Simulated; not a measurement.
# Timings for C6H6BOP: r²SCAN, CCSD(T) and more

C6H6BOP (SMILES [BH2-]1[O+]=Cc2pcccc21) has 15 atoms, and is taken here as neutral and with spin multiplicity 1. A run at the CCSD(T)/def2-SVP level (160 basis functions) finished in 83 s, on 2 threads of an Arm Neoverse V2. Every run below took under five minutes.

Neighbour distances include: C–P 1.74 to 1.77 Å, C–O 1.28 Å, B–O 1.56 Å, C–C 1.40 to 1.43 Å. Single points, computed with an electronic-structure code. Each one ran with 2 threads of an Arm Neoverse V2.
- PBE0 (def2-SVPD, 235 functions; also forces): 13 s; energy −672.81929 hartree, HOMO–LUMO gap 4.20 eV, dipole 3.03 D
- MP2 (def2-TZVPP, 374 functions; 13 frozen orbitals): 24 s; energy −672.51610 hartree, correlation energy −1.42230 hartree
- CCSD(T) (def2-SVP, 160 functions; 13 frozen orbitals): 83 s; energy −671.87841 hartree, correlation energy −1.26959 hartree

No ratio to PBE0/def2-SVPD is drawn for MP2/def2-TZVPP or CCSD(T)/def2-SVP, since the runs differ in settings.

Another geometry was used too. Neighbour distances include: C–P 1.73 to 1.76 Å, C–O 1.26 Å, B–O 1.54 Å, C–C 1.38 to 1.42 Å. Single point, run with an electronic-structure code. Settings: def2-SVP (160 functions); no search from other starts. r²SCAN-D4 took 4.2 s on 2 threads of an Arm Neoverse V2. Result: energy −673.11109 hartree, HOMO–LUMO gap 2.95 eV.

The CCSD(T)/def2-SVP run was launched with `dft run input.yaml --threads 2 --pin off --max-ram 5220MiB --events-out events.jsonl --progress --plain --runs-dir runs`.

Each time is the wall time of a single run on a host shared with other jobs, which makes it rough. The times of the program are those of a development build of December 2026. Unless noted, its times include a search for a lower state from other starts. Results belong to these settings; their convergence is not shown here.
